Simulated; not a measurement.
# Timings for BH3OF2: PBE and PBE0

BH3OF2 has 7 atoms, and is taken here as neutral and with spin multiplicity 1. A geometry optimisation at the PBE0-D4/def2-SVP level (71 basis functions) took 52 s, on 1 thread of an Arm Neoverse V1.

Neighbour distances at the start include: B–F 1.33 Å, B–O 1.38 Å, F–H 0.92 Å, O–H 0.97 Å. No bond of normal length joins BH2OF and HF, which come within 2.21 Å. Geometry optimisation, computed with an electronic-structure code. Settings: def2-SVP (71 functions). PBE0-D4 took 52 s on 1 thread of an Arm Neoverse V1. Result: energy −301.13359 hartree, dipole 3.06 D.

Neighbour distances at the start include: B–F 1.33 Å, B–O 1.35 Å, F–H 0.93 Å, O–H 0.97 Å. No bond of normal length joins BH2OF and HF, which come within 1.86 Å. Geometry optimisation, computed with an electronic-structure code. Settings: def2-SVP (71 functions). PBE took 17 s on 1 thread of an Arm Neoverse V1. Result: energy −301.11548 hartree, dipole 2.94 D.

The PBE0-D4 run was launched with `dft run input.yaml --threads 1 --pin off --max-ram 2048MiB --backend cpu --events-out ev --progress --plain --runs-dir out`.

Each time is the wall time of a single run on a shared host, where other jobs can slow it. The times of the program are those of a development build of December 2026. Unless noted, its times include a search for a lower state from other starts. Results belong to these settings; their convergence is not shown here.
